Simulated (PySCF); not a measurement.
# What CAM-B3LYP and PBE0 cost for C3H10OSi2

C3H10OSi2 has 16 atoms, and is taken here as neutral and with spin multiplicity 1. An NMR calculation at the PBE0/pcSseg-1 level (166 basis functions) finished in 19 s in PySCF, on 1 thread of an Arm Neoverse V1. Every run below took under five minutes.

Neighbour distances include: Si–Si 2.64 Å, Si–O 1.67 Å, Si–C 1.90 Å, C–O 1.40 Å. NMR calculation with field gradients, run with PySCF 2.14.0 (with in-house routines). Settings: pcSseg-1 (166 functions); density fitting. PBE0 took 19 s on 1 thread of an Arm Neoverse V1. Result: mean C shielding 167.9 ppm, mean H shielding 28.43 ppm, HOMO–LUMO gap 8.13 eV.

Another geometry was used too. Neighbour distances include: Si–Si 2.63 Å, Si–O 1.67 Å, Si–C 1.89 to 1.91 Å, C–O 1.40 Å. TDDFT calculation with polarisability, computed with PySCF 2.14.0 (with in-house routines). Settings: def2-SVPD (211 functions); density fitting; continuum solvent, chloroform. CAM-B3LYP (6 singlets) took 82 s on 1 thread of an Intel Xeon at 2.5 GHz. Result: lowest singlet excitation 6.71 eV, HOMO–LUMO gap 9.96 eV.

Each time is the wall time of a single run on a host shared with other jobs, which makes it rough. Results belong to these settings; their convergence is not shown here.
